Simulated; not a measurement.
# The cost of calculations on Ti2S2

Ti2S2 has 4 atoms, and is taken here as neutral and with spin multiplicity 1. A run at the RPA@PBE/def2-TZVP level (164 basis functions) finished in 4.7 s, on 4 threads of an Arm Neoverse V1, building on an earlier run. Every run below took under a minute.

Neighbour distances: Ti–Ti 2.21 Å, Ti–S 2.28 Å. Single points, run with an electronic-structure code. Settings: no search from other starts. Each one ran with 4 threads of an Arm Neoverse V1.

| Method | Basis | Energy (hartree) | Correlation energy (hartree) | HOMO–LUMO gap (eV) | Dipole (D) | Wall time | Notes |
| --- | --- | --- | --- | --- | --- | --- | --- |
| PBE-D4 | def2-TZVP (164 functions) | −2494.68387 | – | 0.96 | – | 2.1 s | started from an earlier run |
| revPBE-D4 | def2-TZVP (164 functions) | −2495.12488 | – | 1.01 | – | 2.3 s | started from an earlier run |
| r²SCAN-D4 | def2-TZVP (164 functions) | −2495.32401 | – | 1.29 | 3.16 | 7.0 s | started from an earlier run; also forces |
| HF | STO-3G (54 functions) | −2465.87038 | – | 7.18 | – | 0.55 s |  |
| PBE0-D4 | def2-TZVP (164 functions) | −2494.73543 | – | 2.91 | – | 4.4 s | started from an earlier run |
| r²SCANh-D4 | def2-TZVP (164 functions) | −2495.28209 | – | 2.04 | – | 7.0 s | started from an earlier run |
| MP2 | def2-TZVP (164 functions) | −2492.93959 | −1.02456 | – | – | 17 s | 20 frozen orbitals; started from an earlier run |
| RPA@PBE | def2-TZVP (164 functions) | −2493.49881 | −1.74692 | – | – | 4.7 s | 20 frozen orbitals; started from an earlier run |

No ratio to PBE-D4/def2-TZVP is drawn for the higher levels, because of different settings or a start from an earlier run.

The RPA@PBE/def2-TZVP run was launched with `dft run in.yaml --threads 4 --pin off --events-out ev --progress --plain --max-ram 4787MiB`.

Times are wall-clock times, each measured once on a host shared with other jobs, which makes it rough. The program was a development build of December 2026, and later builds may differ in speed. The results hold for the settings shown, and need not be converged.
